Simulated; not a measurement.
# Timings for C16H11NS: r²SCAN and PBE0

C16H11NS (SMILES c1ccc2c(c1)sc1ccc(-n3cccc3)cc12) has 29 atoms, and is taken here as neutral and with spin multiplicity 3, which need not be its ground state. A run at the PBE0/def2-SVP level (311 basis functions) took 35 s, on 8 threads of an Intel Xeon 6975P-C (Granite Rapids). Every run below took under a minute.

Neighbour distances: C–S 1.76 Å, C–N 1.39 to 1.42 Å, C–C 1.39 to 1.45 Å, C–H 1.09 to 1.10 Å. Single point, run with an electronic-structure code. Settings: def2-SVP (311 functions); unrestricted. PBE0 took 35 s on 8 threads of an Intel Xeon 6975P-C (Granite Rapids). Result: energy −1067.64175 hartree.

Another geometry was used too. Neighbour distances: C–S 1.75 Å, C–N 1.37 to 1.40 Å, C–C 1.36 to 1.44 Å, C–H 1.07 to 1.08 Å. Single point, run with an electronic-structure code. Settings: def2-SVP (311 functions); unrestricted; no search from other starts. r²SCAN-D4 took 17 s on 8 threads of an Arm Neoverse V2. Result: energy −1068.16160 hartree.

The PBE0 run was launched with `dft run input.yaml --threads 8 --pin off --max-ram 20880MiB --events-out events.jsonl --progress --plain --runs-dir runs`.

Each time is the wall time of a single run on a host shared with other jobs, which makes it rough. The program was a development build of December 2026, and later builds may differ in speed. Unless noted, its times include a search for a lower state from other starts. Results belong to these settings; their convergence is not shown here.
